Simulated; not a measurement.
# Timings for C7H10: PBE and LC-ωPBE

C7H10 has 17 atoms, and is taken here with a charge of −1 and with spin multiplicity 2. A run at the LC-ωPBE/def2-TZVPP level (357 basis functions) took 10 s, on 4 threads of an Arm Neoverse V1. Every run below took under five minutes.

Neighbour distances: C–C 1.34 to 1.53 Å, C–H 1.08 to 1.10 Å. Single points, run with an electronic-structure code. Hardware for each run: 4 threads of an Arm Neoverse V1.
- PBE-D3(BJ)-ATM (aug-cc-pVTZ, 552 functions; unrestricted; also forces): 4.1 min; energy −272.45097 hartree
- LC-ωPBE (def2-TZVPP, 357 functions; restricted open-shell): 10 s; energy −272.59257 hartree

No ratio is drawn from the two times, since the runs differ in settings.

The LC-ωPBE/def2-TZVPP run was launched with `dft run in.yaml --threads 4 --pin off --events-out ev --progress --plain --max-ram 11315MiB`.

Each time is the wall time of a single run on a host shared with other jobs, which makes it rough. The times of the program are those of a development build of December 2026. Unless noted, its times include a search for a lower state from other starts. The results hold for the settings shown, and need not be converged.
